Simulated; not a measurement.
C4H6OSSi at 2 levels of theory: results, times and hardware

C4H6OSSi (SMILES OC1=C(S)[SiH2]C=C1) has 13 atoms, and is taken here as neutral and with spin multiplicity 1. A run at the r²SCAN-D4/def2-SVP level (136 basis functions) finished in 10 s, on 2 threads of an Intel Xeon at 2.5 GHz (Skylake/Cascade Lake). Every run below took under a minute.

Neighbour distances include: C–S 1.76 Å, Si–C 1.88 to 1.89 Å, C–O 1.36 Å, C–C 1.34 to 1.45 Å. Single points, computed with an electronic-structure code. Hardware for each run: 2 threads of an Intel Xeon at 2.5 GHz (Skylake/Cascade Lake).

Method     Basis                     Energy (hartree)  HOMO–LUMO gap (eV)  Wall time  Notes
r²SCAN-D4  def2-SVP (136 functions)  −918.33611        2.50                10 s       no search from other starts
HF         STO-3G (49 functions)     −905.67865        –                   1.9 s

No ratio is drawn from the two times, since the runs differ in settings.

The r²SCAN-D4/def2-SVP run was launched with:
    dft run input.yaml --threads 2 --pin off --max-ram 5220MiB --events-out events.jsonl --progress --plain --runs-dir runs

Times are wall-clock times, each measured once on a shared host, where other jobs can slow it. The program was a development build of December 2026, and later builds may differ in speed. Unless noted, its times include a search for a lower state from other starts. Results belong to these settings; their convergence is not shown here.
